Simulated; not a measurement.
# How long does r²SCAN take for BeCd4Te?

The system is a crystal of composition BeCd4Te. A run at the r²SCAN level (12 atoms, 8×8×2 k mesh) needed 64 s, on 1 thread of an Intel Xeon 6975P-C (Granite Rapids). Every run below took under five minutes.

Cell: 12 atoms, space group P4/nmm, edges of 3.875, 3.875 and 21.174 Å, angles of 90°, 26.49 Å³ per atom. Single points with forces and stress, run with an electronic-structure code. Settings: no spin polarisation. Each run used 1 thread of an Intel Xeon 6975P-C (Granite Rapids).

| Method | Basis | k mesh | Gap (eV) | Pressure (GPa) | Largest force (eV/Å) | Wall time |
| --- | --- | --- | --- | --- | --- | --- |
| PBE | PAW, 420 eV | 6×6×1 | none | 0.0 | 0.163 | 16 s |
| r²SCAN | PAW, 500 eV | 8×8×2 | none | −1.3 | 0.201 | 64 s |

No cost ratio is given, since the runs differ in settings.

The r²SCAN run was launched with `dft run input.yaml --threads 1 --pin off --max-ram 2560MiB --backend cpu --events-out ev --progress --plain --runs-dir out`.

Times are wall-clock times, each measured once on a shared host, where other jobs can slow it. The program was a development build of December 2026, and later builds may differ in speed. The results hold for the settings shown, and need not be converged.
